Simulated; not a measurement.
# How long does r²SCAN take for CHClFTe?

CHClFTe (SMILES F[CH][Te].[Cl]) has 5 atoms, and is taken here as neutral and with spin multiplicity 2. A run at the r²SCAN-D4/def2-SVP level (77 basis functions) needed 9.6 s, on 1 thread of an AMD EPYC (Zen 3).

Neighbour distances: C–Te 1.96 Å, C–F 1.31 Å, C–H 1.13 Å. No bond of normal length joins CHFTe and Cl, which come within 1.89 Å. Single points, run with an electronic-structure code. Settings: unrestricted. Each one ran with 1 thread of an AMD EPYC (Zen 3).
- r²SCAN-D4 (def2-SVP, 77 functions; no search from other starts; core potential): 9.6 s; energy −866.42106 hartree
- HF (STO-3G, 47 functions): 26 s; energy −7137.64125 hartree

No ratio is drawn from the two times, since the runs differ in settings. ⟨S²⟩ of the unrestricted determinant reaches 1.43, against 0.75 for a pure spin state.

The r²SCAN-D4/def2-SVP run was launched with `dft run input.yaml --threads 1 --pin off --max-ram 2610MiB --events-out events.jsonl --progress --plain --runs-dir runs`.

Times are wall-clock times, each measured once on a host shared with other jobs, which makes it rough. The program was a development build of December 2026, and later builds may differ in speed. Unless noted, its times include a search for a lower state from other starts. Results belong to these settings; their convergence is not shown here.
